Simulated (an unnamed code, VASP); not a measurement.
# LiCd16Se16: results and run times by method

The system is a supercell of composition LiCd16Se16 with a charge of +1 per cell.

Cell: 33 atoms, edges of 8.680, 8.680 and 14.156 Å, angles of 90°, 90° and 120°, 27.99 Å³ per atom. Single points with forces, run with the unnamed code. Settings: a 1×1×1 shifted k mesh; no spin polarisation. Each one ran with one NVIDIA H100 GPU and 2 threads of an AMD EPYC 7R13 (Zen 3).
- LDA (plane waves to 420 eV with PAW (an earlier set)): 2.7 s; gap 2.60 eV, largest force 0.071 eV/Å
- PBE (plane waves to 550 eV with PAW (an earlier set)): 3.5 s; gap 2.78 eV, largest force 0.005 eV/Å
- r²SCAN (plane waves to 500 eV with PAW (an earlier set)): 4.5 s; gap 3.22 eV, largest force 0.050 eV/Å

No ratio to PBE is drawn for r²SCAN, since the runs differ in settings.

Cell: 33 atoms, edges of 8.680, 8.680 and 14.156 Å, angles of 90°, 90° and 120°, 27.99 Å³ per atom. Its atoms' positions may differ from those above. Single point with forces and stress, computed with VASP 6.6.1. Settings: plane waves to 650 eV with PAW (Cd, Li_sv, Se); a 1×1×1 k mesh; no spin polarisation; PBE0 (PRECFOCK = Fast). Result: largest force 0.115 eV/Å.

Each step of the PBE0 run was launched with `mpirun -np 4 vasp_gam > vasp.out`.

Each time is the wall time of a single run on a shared host, where other jobs can slow it. Other jobs may have used the GPU too. The unnamed code was a development build of December 2026, and later builds may differ in speed. Gaps lie between the cell's highest filled and lowest empty level on the k mesh. The 1×1×1 mesh is coarse, and a denser one would cost more. The results hold for the settings shown, and need not be converged.
